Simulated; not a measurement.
Timings for Ni2InSbO6: PBE and r²SCAN

The system is a crystal of composition Ni2InSbO6. A relaxation of cell and atoms at the r²SCAN level (10 atoms, 6×6×6 k mesh) needed 8.2 min, on 2 threads of an AMD EPYC 7B13 (Zen 3).

Starting cell: 10 atoms, space group R3, edges of 5.643 Å, angles of 55.9°, 11.49 Å³ per atom. Relaxations of cell and atoms, run with an electronic-structure code. Further output: populations. Settings: a 6×6×6 k mesh; spin-polarised.

Method  Basis        Relaxed volume (Å³/atom)  Gap (eV)  Wall time  Hardware                          Notes
PBE     PAW, 420 eV  11.41                     0.24      23 s       8 threads, AMD EPYC 9R45 (Zen 5)
r²SCAN  PAW, 500 eV  11.03                     1.38      8.2 min    2 threads, AMD EPYC 7B13 (Zen 3)  also fields on a grid

No cost ratio is given, since the runs differ in hardware and settings.

The r²SCAN run was launched with:
    dft run input.yaml --threads 2 --pin off --max-ram 5120MiB --backend cpu --events-out ev --progress --plain --runs-dir out

Times are wall-clock times, each measured once on a shared host, where other jobs can slow it. The times of the program are those of a development build of December 2026. With spin, its times can include a search for a lower state. Gaps are read on the k mesh, which can miss the band edges. Some runs may not have reached the lowest state. The results hold for the settings shown, and need not be converged.
